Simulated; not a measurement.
How long does r²SCAN take for C4H11PSi?

C4H11PSi (SMILES CC1CC[SiH]1P) has 17 atoms, and is taken here as neutral and with spin multiplicity 1. A run at the r²SCAN-D4/def2-SVP level (147 basis functions) took 2.2 s, on 4 threads of an Arm Neoverse V1.

Neighbour distances include: Si–P 2.25 Å, Si–C 1.91 to 1.93 Å, C–C 1.52 to 1.54 Å, P–H 1.38 Å. Single points, run with an electronic-structure code. Each one ran with 4 threads of an Arm Neoverse V1.

Method     Basis                     Energy (hartree)  Wall time  Notes
r²SCAN-D4  def2-SVP (147 functions)  −789.41154        2.2 s      no search from other starts
HF         STO-3G (49 functions)     −778.57210        0.20 s

No ratio is drawn from the two times, since the runs differ in settings.

The r²SCAN-D4/def2-SVP run was launched with:
    dft run input.yaml --threads 4 --pin off --max-ram 7830MiB --events-out events.jsonl --progress --plain --runs-dir runs

Each time is the wall time of a single run on a shared host, where other jobs can slow it. The times of the program are those of a development build of December 2026. Unless noted, its times include a search for a lower state from other starts. The results hold for the settings shown, and need not be converged.
